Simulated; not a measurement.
# What PBE and CCSD(T) cost for BSb2

BSb2 has 3 atoms, and is taken here with a charge of −1 and with spin multiplicity 3, which need not be its ground state. A run at the CCSD(T)/def2-TZVPPD level (149 basis functions) finished in 16 s, on 4 threads of an Arm Neoverse V2, building on an earlier run. Every run below took under a minute.

Neighbour distances: B–Sb 2.07 Å. Single points, run with an electronic-structure code. Settings: unrestricted; no search from other starts. Hardware for each run: 4 threads of an Arm Neoverse V2.

| Method | Basis | Energy (hartree) | Correlation energy (hartree) | Wall time | Notes |
| --- | --- | --- | --- | --- | --- |
| LDA | def2-TZVPD (149 functions) | −504.39748 | – | 0.80 s | core potential; started from an earlier run |
| PBE-D4 | def2-TZVPD (149 functions) | −505.35815 | – | 1.6 s | core potential; started from an earlier run |
| B97M-V | def2-TZVPD (149 functions) | −505.39519 | – | 6.0 s | core potential; started from an earlier run |
| r²SCAN-D4 | def2-TZVPD (149 functions) | −505.57400 | – | 3.8 s | core potential; started from an earlier run |
| HF | STO-3G (59 functions) | −12526.97149 | – | 0.40 s |  |
| BHLYP-D4 | def2-TZVPD (149 functions) | −505.25364 | – | 2.4 s | core potential; started from an earlier run |
| PBE0-D4 | def2-TZVPD (149 functions) | −505.37774 | – | 2.1 s | core potential; started from an earlier run |
| ωB97M-V | def2-TZVPD (149 functions) | −505.30270 | – | 18 s | core potential; started from an earlier run |
| MP2 | def2-TZVPD (149 functions) | −503.98156 | −0.73063 | 1.6 s | 9 frozen orbitals; core potential; started from an earlier run |
| RPA@PBE | def2-TZVPD (149 functions) | −504.25917 | −1.06580 | 3.1 s | 9 frozen orbitals; core potential; started from an earlier run |
| CCSD(T) | def2-TZVPPD (149 functions) | −504.01309 | −0.76216 | 16 s | 9 frozen orbitals; core potential; started from an earlier run |

No ratio to PBE-D4/def2-TZVPD is drawn for the higher levels, because of different settings or a start from an earlier run. The highest filled level lies above zero in at least one run, where the extra charge is then held only by the finite basis. ⟨S²⟩ of the unrestricted determinant reaches 2.80, against 2.00 for a pure spin state.

The CCSD(T)/def2-TZVPPD run was launched with `dft run in.yaml --threads 4 --pin off --events-out ev --progress --plain --max-ram 3916MiB`.

Each time is the wall time of a single run on a host shared with other jobs, which makes it rough. The times of the program are those of a development build of December 2026. The results hold for the settings shown, and need not be converged.
